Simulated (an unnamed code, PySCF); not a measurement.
# C5H7NSe: results and run times by method

C5H7NSe (SMILES N=CC1=CCC[Se]1) has 14 atoms, and is taken here as neutral and with spin multiplicity 1. A TDDFT calculation at the PBE0/def2-SVPD level (217 basis functions) finished in PySCF.

Neighbour distances include: C–Se 1.90 to 1.99 Å, C–N 1.26 Å, C–C 1.34 to 1.53 Å, N–H 1.02 Å. Single points, computed with the unnamed code. Each run used 4 threads of an Arm Neoverse V1.

| Method | Basis | Energy (hartree) | Wall time | Notes |
| --- | --- | --- | --- | --- |
| r²SCAN-D4 | def2-SVP (151 functions) | −2650.38405 | 2.6 s | no search from other starts |
| HF | STO-3G (55 functions) | −2618.34275 | 0.28 s |  |

No ratio is drawn from the two times, since the runs differ in settings.

Another geometry was used too. Neighbour distances include: C–Se 1.92 to 1.97 Å, C–N 1.26 Å, C–C 1.34 to 1.53 Å, N–H 1.03 Å. TDDFT calculation with polarisability, run with PySCF 2.14.0 (with in-house routines). Settings: def2-SVPD (217 functions); density fitting; PBE0 (6 singlets and 2 triplets). Result: lowest singlet excitation 3.85 eV, HOMO–LUMO gap 4.75 eV.

The r²SCAN-D4/def2-SVP run was launched with `dft run input.yaml --threads 4 --pin off --max-ram 7830MiB --events-out events.jsonl --progress --plain --runs-dir runs`.

Times are wall-clock times, each measured once on a host shared with other jobs, which makes it rough. The times of the unnamed code are those of a development build of December 2026. Unless noted, its times include a search for a lower state from other starts. Results belong to these settings; their convergence is not shown here.
